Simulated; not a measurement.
# How long does r²SCAN take for CsGdZnSe3?

The system is a crystal of composition CsGdZnSe3. A relaxation of cell and atoms at the r²SCAN level (12 atoms, 6×6×4 k mesh) took 8.3 min, on 8 threads of an Arm Neoverse V2.

Starting cell: 12 atoms, space group Cmcm, edges of 8.180, 8.180 and 11.045 Å, angles of 90°, 90° and 150.4°, 30.45 Å³ per atom. Relaxations of cell and atoms, computed with an electronic-structure code. Further output: populations. Settings: a 6×6×4 k mesh; spin-polarised.
- PBE (plane waves to 420 eV with PAW; also fields on a grid): 6.9 min on 8 threads of an Arm Neoverse V1; relaxed volume 31.80 Å³/atom, gap 1.31 eV, net moment 14.00 μB
- r²SCAN (plane waves to 500 eV with PAW): 8.3 min on 8 threads of an Arm Neoverse V2; relaxed volume 31.02 Å³/atom, gap 2.36 eV, net moment 14.00 μB

No ratio is drawn from the two times, since the runs differ in hardware and settings.

The r²SCAN run was launched with `dft run input.yaml --threads 8 --pin off --max-ram 14336MiB --backend cpu --events-out ev --progress --plain --runs-dir out`.

Times are wall-clock times, each measured once on a host shared with other jobs, which makes it rough. The program was a development build of December 2026, and later builds may differ in speed. Gaps are read on the k mesh, which can miss the band edges. Some runs may not have reached the lowest state. Results belong to these settings; their convergence is not shown here.
